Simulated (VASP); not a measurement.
# Pb (Fm-3m) in VASP: further runs

The runs below take Pb through optimise, elastic constants, energy pair, with LDA, PBE, PBEsol, AM05.

Program: VASP 6.6.1. These are calculated values, not measurements. Logs are shortened: lines on timing, memory, paths and dates and some standing lists are left out, and cuts for length are marked.

**1. The crystal as given**

The structure is cubic, space group Fm-3m (No. 225). The conventional cell has a = 4.950 Å, b = 4.950 Å, c = 4.950 Å, α = 90.00°, β = 90.00°, γ = 90.00°. Pb (site symmetry m-3m) is surrounded by 12 Pb at 3.50 Å.

**2. Optimise, LDA**

Contents of POSCAR:

```
Pb
1.0
    0.0000000000      2.4750200000      2.4750200000
    2.4750200000      0.0000000000      2.4750200000
    2.4750200000      2.4750200000      0.0000000000
Pb
1
Direct
    0.0000000000      0.0000000000      0.0000000000
```

Contents of INCAR.step1:

```
SYSTEM = Pb
ALGO = Normal ; EDIFF = 0.001
ENCUT = 190 ; GGA = CA
GGA_COMPAT = .False. ; ISMEAR = 1
LASPH = .True. ; LCHARG = .True.
LREAL = .False. ; LWAVE = .False.
NBANDS = 21 ; NELM = 120
PREC = Normal ; SIGMA = 0.1
```

Contents of KPOINTS.step1:

```
k-points
0
Gamma
  10 10 10
```

Contents of INCAR.step2:

```
SYSTEM = Pb
ALGO = Normal ; EDIFF = 0.001
EMAX = 15.0625 ; EMIN = -6.9375
ENCUT = 190 ; GGA = CA
GGA_COMPAT = .False. ; ICHARG = 11
ISMEAR = -15 ; LASPH = .True.
LCHARG = .False. ; LORBIT = 11
LREAL = .False. ; LWAVE = .False.
NBANDS = 21 ; NEDOS = 1001
NELM = 120 ; PREC = Normal
SIGMA = 0.025
```

Contents of KPOINTS.step2:

```
Automatic mesh
0
Gamma
  19 19 19
  0 0 0
```

Potentials or basis: VASP PAW LDA potentials, release 64 (Pb_d).

Command:

```
$ cat potpaw_LDA.64/Pb_d/POTCAR > POTCAR
$ cp INCAR.step1 INCAR
$ cp KPOINTS.step1 KPOINTS
$ mpirun -np 1 vasp_std > vasp.out
$ cp INCAR.step2 INCAR
$ cp KPOINTS.step2 KPOINTS
$ mpirun -np 1 vasp_std > vasp.out
```

Wall time 6.1 min (1 thread of Intel Xeon Platinum 8488C (Sapphire Rapids), shared host).

The run converged, but a check on its numbers failed (symmetry, net force, bounds or a known fault of this set-up), so they aren't taken as properties of the crystal.

Caveat: the cutoff lies under the usual one of these potentials, so the numbers hold a large basis-set error.

**3. Elastic constants, PBE**

Contents of INCAR:

```
PREC = Accurate
ENCUT = 600
EDIFF = 1E-8
ISMEAR = -1
SIGMA = 0.05
LREAL = False
LASPH = True
NELM = 100
ALGO = Fast
ISIF = 3
LWAVE = False
LCHARG = False
GGA = PE
IBRION = 6
NFREE = 2
POTIM = 0.015
NSW = 1
```

Contents of KPOINTS:

```
Automatic mesh
0
Gamma
  7 7 7
```

POSCAR is that of step 2.

Potentials or basis: VASP PAW PBE potentials, release 64 (Pb_d).

Command:

```
$ cat potpaw_PBE.64/Pb_d/POTCAR > POTCAR
$ mpirun -np 1 vasp_std > vasp.out
```

Run time: 3.7 min. Hardware: 1 thread of Intel Xeon Platinum 8488C (Sapphire Rapids), shared host; peak memory 0.21 GiB.

It converged, with:

```
Elastic constants C11, C12, C44 : 68, 47, 31 GPa
Voigt bulk modulus              : 54 GPa
```

Elastic tensor in Voigt notation (GPa, in the Cartesian axes of the cell as first typed):
```
68 47 47  0  0  0
47 68 47  0  0  0
47 47 68  0  0  0
 0  0  0 31  0  0
 0  0  0  0 31  0
 0  0  0  0  0 31
```

Clamped-ion elastic tensor (GPa):
```
68 47 47  0  0  0
47 68 47  0  0  0
47 47 68  0  0  0
 0  0  0 31  0  0
 0  0  0  0 31  0
 0  0  0  0  0 31
```

Pressure term: the cell is under a pressure of 2.9 GPa, the mean of the first three numbers on the first "in kB" line of OUTCAR. That line isn't among those quoted here. By the convention of its IBRION = 6 tables, VASP leaves the pressure out of the nine constants of the upper-left block (C11, C12, …, C33). The slopes of stress against strain, which give the moduli and decide stability, include it. So 2.9 GPa was added to those nine, and the others, such as C44, are unchanged. That makes C11 68 GPa in place of 65, and the Voigt bulk modulus 54 GPa in place of 51.

Caveat: the cell is under stress, which shifts elastic constants.

**4. Elastic constants, PBEsol**

Contents of INCAR:

```
  ALGO = Normal
  EDIFF = 1E-8
  ENCUT = 600
  GGA = PS
  IBRION = 6
  ISIF = 3
  ISMEAR = -1
  LASPH = T
  LCHARG = F
  LREAL = F
  LWAVE = F
  NELM = 80
  NFREE = 2
  NSW = 1
  POTIM = 0.015
  PREC = Accurate
  SIGMA = 0.05
```

Contents of KPOINTS:

```
k-points
0
Gamma
  7 7 7
```

POSCAR is that of step 3.

Command:

```
$ cat potpaw_PBE.64/Pb_d/POTCAR > POTCAR
$ mpirun -np 1 vasp_std > vasp.out
```

It took 2.9 min on 1 thread of Intel Xeon Platinum 8488C (Sapphire Rapids), shared host; peak memory 0.22 GiB.

Results (log left out):

```yaml
Elastic_constants_C11_C12_C44: 61, 41, 29 GPa
Voigt_bulk_modulus: 48 GPa
```

Elastic tensor in Voigt notation (GPa, in the Cartesian axes of the cell as first typed):
```
61 41 41  0  0  0
41 61 41  0  0  0
41 41 61  0  0  0
 0  0  0 29  0  0
 0  0  0  0 29  0
 0  0  0  0  0 29
```

Clamped-ion elastic tensor (GPa):
```
61 41 41  0  0  0
41 61 41  0  0  0
41 41 61  0  0  0
 0  0  0 29  0  0
 0  0  0  0 29  0
 0  0  0  0  0 29
```

Caveat: the PAW data sets were made with another functional, which shifts forces and pressure a little. The run has no spin-orbit coupling, so splittings on Pb are missing.

**5. Energy pair, AM05**

Contents of POSCAR.step1:

```
Pb
1.0
    0.0000000000      2.4750200000      2.4750200000
    2.4750200000      0.0000000000      2.4750200000
    2.4750200000      2.4750200000      0.0000000000
Pb
1
Direct
    0.0000000000      0.0000000000      0.0000000000
```

Contents of POSCAR.step2:

```
Pb
1.0
    0.0000000000      2.5075897876      2.5075897876
    2.5075897876      0.0000000000      2.5075897876
    2.5075897876      2.5075897876      0.0000000000
Pb
1
Direct
    0.0000000000      0.0000000000      0.0000000000
```

Contents of INCAR:

```
SYSTEM = Pb
GGA = AM ; ISMEAR = 1
SIGMA = 0.1 ; LWAVE = .FALSE.
LCHARG = .FALSE. ; ISIF = 2
PREC = Accurate ; LASPH = .TRUE.
LREAL = .FALSE. ; ALGO = Normal
EDIFF = 1E-6 ; NELM = 120
GGA_COMPAT = .FALSE. ; ENCUT = 310
```

Contents of KPOINTS:

```
Automatic mesh
0
Gamma
  13 13 13
  0 0 0
```

Potentials or basis: VASP PAW PBE potentials, release 64 (Pb_d).

Command:

```
$ cat potpaw_PBE.64/Pb_d/POTCAR > POTCAR
$ cp POSCAR.step1 POSCAR
$ mpirun -np 1 vasp_std > vasp.out
$ cp POSCAR.step2 POSCAR
$ mpirun -np 1 vasp_std > vasp.out
```

OUTCAR:

```text
SYSTEM = Pb
   GGA = AM
   ISMEAR = 1
   ISIF = 2
   PREC = Accurate
   LASPH = .TRUE.
   LREAL = .FALSE.
   EDIFF = 1E-6
   NELM = 120
   ENCUT = 310

 Found     84 irreducible k-points:

 Following reciprocal coordinates:
            Coordinates               Weight
  0.000000  0.000000  0.000000      1.000000
  0.076923  0.000000  0.000000      8.000000
  0.153846  0.000000  0.000000      8.000000
  0.230769  0.000000  0.000000      8.000000
  0.307692  0.000000  0.000000      8.000000
  0.384615  0.000000  0.000000      8.000000
   k-points           NKPTS =     84   k-points in BZ     NKDIM =     84   number of bands    NBANDS=     11
   number of dos      NEDOS =    301   number of ions     NIONS =      1
   total plane-waves  NPLWV =   8000
   dimension x,y,z NGX =    20 NGY =   20 NGZ =   20
   dimension x,y,z NGXF=    40 NGYF=   40 NGZF=   40
   ions per type =               1
   NGX,Y,Z   is equivalent  to a cutoff of   9.38,  9.38,  9.38 a.u.
   NGXF,Y,Z  is equivalent  to a cutoff of  18.75, 18.75, 18.75 a.u.
 SYSTEM =  Pb
   PREC   = accura    normal or accurate (medium, high low for compatibility)
   ISTART =      0    job   : 0-new  1-cont  2-samecut
   ICHARG =      2    charge: 1-file 2-atom 10-const
   ISPIN  =      1    spin polarized calculation?
   LNONCOLLINEAR =      F non collinear calculations
   LSORBIT =      F    spin-orbit coupling
   LASPH  =      T    aspherical Exc in radial PAW
   ENCUT  =  310.0 eV  22.78 Ry    4.77 a.u.   5.09  5.09  5.09*2*pi/ulx,y,z
   NELM   =    120;   NELMIN=  2; NELMDL=  0     # of ELM steps
   EDIFF  = 0.1E-05   stopping-criterion for ELM
   LREAL  =      F    real-space projection
   EDIFFG = 0.1E-04   stopping-criterion for IOM
   NSW    =      0    number of steps for IOM
   IBRION =     -1    ionic relax: 0-MD 1-quasi-New 2-CG
   NFREE  =      0    steps in history (QN), initial steepest desc. (CG)
   ISIF   =      2    stress and relaxation
   ISYM   =      2    0-nonsym 1-usesym 2-fastsym
   POTIM  = 0.5000    time-step for ionic-motion
   TEBEG  =    0.0;   TEEND  =   0.0 temperature during run

   SCALEE = 1.0000    scale energy and forces
   PSTRESS=    0.0 pullay stress
   NELECT =      14.0000    total number of electrons
   NUPDOWN=      -1.0000    fix difference up-down
   EMIN   =  10.00;   EMAX   =-10.00  energy-range for DOS
   EFERMI =   0.00;   METHOD = LEGACY
   ISMEAR =     1;   SIGMA  =   0.10  broadening in eV -4-tet -1-fermi 0-gaus
   EFERMI_NEDOS =   21; number of points for ismear=-14 and -15
   IALGO  =     38    algorithm
   IMIX   =      4    mixing-type and parameters
     AMIX     =   0.40;   BMIX     =  1.00
     AMIX_MAG =   1.60;   BMIX_MAG =  1.00
  volume/ion in A,a.u.               =      31.54       212.81
  Fermi-wavevector in a.u.,A,eV,Ry     =   1.248871  2.360025 21.220728  1.559680
  Thomas-Fermi vector in A             =   2.382938
   LORBIT       =      0    0 simple, 1 ext, 2 COOP (PROOUT), +10 PAW based schemes
   GGA     = AM    functional components
   LHFCALC =     F    Hartree Fock is set to
   AEXX    =    0.0000 exact exchange contribution
   IVDW    =     0    specifies the selected vdW correction
   LEPSILON=     F    determine dielectric tensor
   LRPA    =     F    only Hartree local field effects (RPA)

   CSHIFT  =0.1000    complex shift for real part using Kramers Kronig

   OMEGAMAX=  -1.0    maximum frequency
 non-spin polarized calculation
 Methfessel and Paxton  Order N= 1 SIGMA  =   0.10
  energy-cutoff  :      310.00
  volume of cell :       31.54
 maximum number of plane-waves:       399
   NGX = 11   NGY = 11   NGZ = 11

 number of electron      13.9999998 magnetization

 Free energy of the ion-electron system (eV)
  ---------------------------------------------------
  ext. energy  EPLUGINS =         0.00000000
  ---------------------------------------------------
  free energy    TOTEN  =        -3.68633859 eV

  energy without entropy =       -3.68559748  energy(sigma->0) =       -3.68609155

 E-fermi :   6.7692     XC(G=0): -10.0949

 val. band max:        6.7554145426   @ k =  -0.2308   0.3077   0.0769
 cond. band min:       6.7773443613   @ k =   0.3846   0.2308   0.0769
 fundamental gap:      0.0219298187
 Fermi energy:         6.7692072770

 k-point     1 :       0.0000    0.0000    0.0000
  band No.  band energies     occupation
      1     -10.2762      2.00000
      2     -10.2762      2.00000
      3     -10.2762      2.00000
      4     -10.1531      2.00000
      5     -10.1531      2.00000
      6      -4.7843      2.00000
      7      13.8508      0.00000
      8      13.8508      0.00000
      9      13.8508      0.00000
     10      16.4248      0.00000
     11      17.4365      0.00000

 k-point     2 :       0.0769    0.0000    0.0000
  band No.  band energies     occupation
      1     -10.2764      2.00000
      2     -10.2688      2.00000
      3     -10.2688      2.00000
      4     -10.1531      2.00000
      5     -10.1531      2.00000
      6      -4.6750      2.00000
      7      12.5364      0.00000
      8      13.7151      0.00000
      9      13.7151      0.00000
     10      16.1347      0.00000
     11      18.0950      0.00000

 k-point     3 :       0.1538    0.0000    0.0000
  band No.  band energies     occupation
      1     -10.2773      2.00000
      2     -10.2526      2.00000
      3     -10.2526      2.00000
      4     -10.1490      2.00000
      5     -10.1490      2.00000
      6      -4.3473      2.00000
      7      10.2529      0.00000
      8      13.3779      0.00000
      9      13.3779      0.00000
     10      15.7722      0.00000
     11      19.1076      0.00000

 k-point     4 :       0.2308    0.0000    0.0000
  band No.  band energies     occupation
      1     -10.2811      2.00000
      2     -10.2445      2.00000
      3     -10.2445      2.00000
      4     -10.1286      2.00000
      5     -10.1286      2.00000
      6      -3.8061      2.00000
      7       7.9568     -0.00000
      8      12.9666      0.00000
      9      12.9666      0.00000
     10      15.5274      0.00000
     11      18.2455      0.00000

 k-point     5 :       0.3077    0.0000    0.0000
  band No.  band energies     occupation
      1     -10.2873      2.00000
      2     -10.2498      2.00000
      3     -10.2498      2.00000
      4     -10.0924      2.00000
      5     -10.0924      2.00000
      6      -3.0725      2.00000
      7       5.8518      2.00000
      8      12.5813      0.00000
      9      12.5813      0.00000
     10      15.4268      0.00000
     11      17.3209      0.00000

 k-point     6 :       0.3846    0.0000    0.0000
  band No.  band energies     occupation
      1     -10.2934      2.00000
      2     -10.2595      2.00000
      3     -10.2595      2.00000
      4     -10.0568      2.00000
      5     -10.0568      2.00000
      6      -2.2205      2.00000
      7       4.0675      2.00000
      8      12.2883      0.00000
      9      12.2883      0.00000
     10      15.4746      0.00000
     11      16.5888      0.00000

 [... further k-points ...]

------------------------ aborting loop because EDIFF is reached ----------------------------------------

  FORCE on cell =-STRESS in cart. coord.  units (eV):
  Direction    XX          YY          ZZ          XY          YZ          ZX
  --------------------------------------------------------------------------------------
  -------------------------------------------------------------------------------------
  Total       -0.4766580     -0.4766580     -0.4766580     -0.0000000     -0.0000000      0.0000000
  in kB      -24.2168700    -24.2168700    -24.2168700     -0.0000000     -0.0000000      0.0000000
  external PRESSURE =     -24.2168700 kB  Pullay stress =       0.0000000 kB

 VOLUME and BASIS-vectors are now :
 -----------------------------------------------------------------------------
  energy-cutoff  :      310.00
  volume of cell :       31.54
      direct lattice vectors                 reciprocal lattice vectors
     0.000000000  2.507589788  2.507589788    -0.199394655  0.199394655  0.199394655
     2.507589788  0.000000000  2.507589788     0.199394655 -0.199394655  0.199394655
     2.507589788  2.507589788  0.000000000     0.199394655  0.199394655 -0.199394655

 POSITION                                       TOTAL-FORCE (eV/Angst)
 -----------------------------------------------------------------------------------
      0.00000      0.00000      0.00000        -0.000000     -0.000000      0.000000
 -----------------------------------------------------------------------------------
    total drift:                               -0.000000     -0.000000     -0.000000

  FREE ENERGIE OF THE ION-ELECTRON SYSTEM (eV)
  ---------------------------------------------------
  free  energy   TOTEN  =        -3.6863385909 eV

  energy  without entropy=       -3.6855974829  energy(sigma->0) =       -3.68609155
```

OSZICAR.step1:

```text
N       E                     dE             d eps       ncg     rms          rms(c)
DAV:   1     0.849837436703E+02    0.84984E+02   -0.56281E+03  1898   0.102E+03
DAV:   2    -0.107216207024E+00   -0.85091E+02   -0.83399E+02  1893   0.277E+02
DAV:   3    -0.363620224538E+01   -0.35290E+01   -0.35164E+01  2197   0.673E+01
DAV:   4    -0.370261126045E+01   -0.66409E-01   -0.66395E-01  2249   0.986E+00
DAV:   5    -0.370517458191E+01   -0.25633E-02   -0.25633E-02  2315   0.167E+00    0.510E-01
DAV:   6    -0.369675574928E+01    0.84188E-02   -0.11688E-02  2222   0.195E+00    0.270E-01
DAV:   7    -0.369414785578E+01    0.26079E-02   -0.60315E-03  2214   0.129E+00    0.842E-02
DAV:   8    -0.369402380586E+01    0.12405E-03   -0.35615E-04  2161   0.386E-01    0.951E-03
DAV:   9    -0.369402358881E+01    0.21705E-06   -0.74261E-06  2225   0.501E-02
   1 F= -.36940236E+01 E0= -.36940600E+01  d E =0.109206E-03
```

Run time: 12 s. Hardware: 1 thread of AMD EPYC 9R45 (Zen 5), shared host; peak memory 0.1 GiB.

These settings aren't checked as converged: the numbers below hold their error.

Results:

| Item | Value |
| --- | --- |
| Free energy | -3.6863 eV |
| Pressure | -2.4 GPa |
| Band gap on the k mesh | none (metal or under the smearing width) |

Caveat: the PAW data sets were made with another functional, which shifts forces and pressure a little.
